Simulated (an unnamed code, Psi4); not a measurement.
# The cost of calculations on PbO

PbO has 2 atoms, and is taken here with a charge of −1 and with spin multiplicity 2.

Neighbour distances: Pb–O 1.97 Å. Single points, run with the unnamed code. Settings: unrestricted; core potential. Hardware for each run: 2 threads of an Intel Xeon at 2.7 GHz.

| Method | Basis | Energy (hartree) | Wall time | Notes |
| --- | --- | --- | --- | --- |
| LDA | def2-TZVPPD | −267.35188 | 3.0 s |  |
| PBE-D4 | def2-TZVPPD | −268.10083 | 5.0 s |  |
| r²SCAN-D4 | def2-TZVPPD | −268.19084 | 6.5 s |  |
| B3LYP-D4 | def2-TZVPPD | −268.20817 | 2.7 s |  |
| PBE0-D4 | def2-SVPD (55 functions) | −267.95004 | 1.7 s |  |
| ωB97M-V | def2-TZVPPD | −268.03499 | 6.0 s |  |
| B2PLYP | def2-TZVPPD | −267.87090 | 4.0 s | 5 frozen orbitals |

No ratio to PBE-D4/def2-TZVPPD is drawn for the higher levels, because of different settings or searches for a lower state.

Another geometry was used too. Neighbour distances: Pb–O 1.92 Å. Single point, run with Psi4 1.11. Settings: def2-SVP (40 functions); restricted open-shell; core potential; CCSD(T) (5 frozen orbitals). Result: energy −266.87792 hartree, correlation energy −0.32217 hartree.

The highest filled level lies above zero in at least one run, where the extra charge is then held only by the finite basis. The T1 diagnostic reaches 0.052, so coupled cluster is less dependable here than usual. A busy host probably lengthened the run of CCSD(T).

The CCSD(T)/def2-SVP run was launched with `python job.py`.

Each time is the wall time of a single run on a host shared with other jobs, which makes it rough. The unnamed code was a development build of December 2026, and later builds may differ in speed. Unless noted, its times include a search for a lower state from other starts. Results belong to these settings; their convergence is not shown here.
